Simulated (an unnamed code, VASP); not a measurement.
# Ru19Rh at 2 levels of theory: results, times and hardware

The system is a slab of composition Ru19Rh. A relaxation of the atoms at the r²SCAN+rVV10 level (20 atoms, 6×6×1 k mesh) took 3.4 min in the unnamed code, on 4 threads of an Arm Neoverse V2.

Starting cell: 20 atoms, edges of 5.392, 5.392 and 20.519 Å, angles of 90°, 90° and 120°. Relaxation of the atoms, computed with the unnamed code. Settings: plane waves to 500 eV with PAW (an earlier set); a 6×6×1 k mesh; no spin polarisation. r²SCAN+rVV10 took 3.4 min on 4 threads of an Arm Neoverse V2. Result: no gap.

Another structure of this composition: 20 atoms, edges of 5.440, 5.440 and 20.594 Å, angles of 90°, 90° and 120°. Single point with forces and stress, run with VASP 6.6.1. Settings: plane waves to 400 eV with PAW (Rh_pv, Ru_pv); a 12×12×1 k mesh; no spin polarisation; PBE. Result: no gap, largest force 0.071 eV/Å.

The r²SCAN+rVV10 run was launched with `dft run input.yaml --threads 4 --pin off --max-ram 10240MiB --backend cpu --events-out ev --progress --plain --runs-dir out`.

Each time is the wall time of a single run on a host shared with other jobs, which makes it rough. The unnamed code was a development build of December 2026, and later builds may differ in speed. Results belong to these settings; their convergence is not shown here.
